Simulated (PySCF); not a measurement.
# C7H9NO at 2 levels of theory: results, times and hardware

C7H9NO (SMILES c1ccn(C2CCO2)c1) has 18 atoms, and is taken here as neutral and with spin multiplicity 1. A TDDFT calculation at the PBE0/def2-SVPD level (255 basis functions) took 51 s in PySCF, on 1 thread of an Arm Neoverse V1. Every run below took under a minute.

Neighbour distances: C–O 1.43 Å, C–N 1.36 to 1.42 Å, C–C 1.36 to 1.54 Å, C–H 1.07 to 1.10 Å. TDDFT calculations with polarisability, computed with PySCF 2.14.0 (with in-house routines). Settings: density fitting. Each run used 1 thread of an Arm Neoverse V1.

| Method | Basis | Lowest singlet excitation (eV) | HOMO–LUMO gap (eV) | Wall time | Notes |
| --- | --- | --- | --- | --- | --- |
| revPBE | 6-31++G** (216 functions) | 4.42 | 4.42 | 39 s | 1 singlet and 5 triplets; Tamm–Dancoff |
| PBE0 | def2-SVPD (255 functions) | 5.93 | 6.78 | 51 s | 6 singlets and 2 triplets |

No ratio is drawn from the two times, since the runs differ in settings.

Times are wall-clock times, each measured once on a host shared with other jobs, which makes it rough. Results belong to these settings; their convergence is not shown here.
